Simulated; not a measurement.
CH4BFOSi: results and run times by method

CH4BFOSi has 9 atoms, and is taken here with a charge of −1 and with spin multiplicity 2. A run at the MP2/6-31++G** level (123 basis functions) took 32 s, on 1 thread of an Arm Neoverse V1. Every run below took under a minute.

Neighbour distances include: Si–F 1.61 Å, B–Si 2.00 Å, C–O 1.23 Å, B–C 1.52 Å. Single point, run with an electronic-structure code. Settings: cc-pVTZ-DK (210 functions); unrestricted. BHLYP took 17 s on 2 threads of an Arm Neoverse V1. Result: energy −530.66633 hartree.

Neighbour distances include: Si–F 1.61 Å, B–Si 2.00 Å, C–O 1.23 Å, B–C 1.52 Å. Single point, computed with an electronic-structure code. Settings: 6-31++G** (123 functions); unrestricted. MP2 (9 frozen orbitals) took 32 s on 1 thread of an Arm Neoverse V1. Result: energy −528.75348 hartree, correlation energy −0.67275 hartree.

The MP2/6-31++G** run was launched with:
    dft run input.yaml --threads 1 --pin off --max-ram 2610MiB --events-out events.jsonl --progress --plain --runs-dir runs

Times are wall-clock times, each measured once on a shared host, where other jobs can slow it. The program was a development build of December 2026, and later builds may differ in speed. Unless noted, its times include a search for a lower state from other starts. The results hold for the settings shown, and need not be converged.
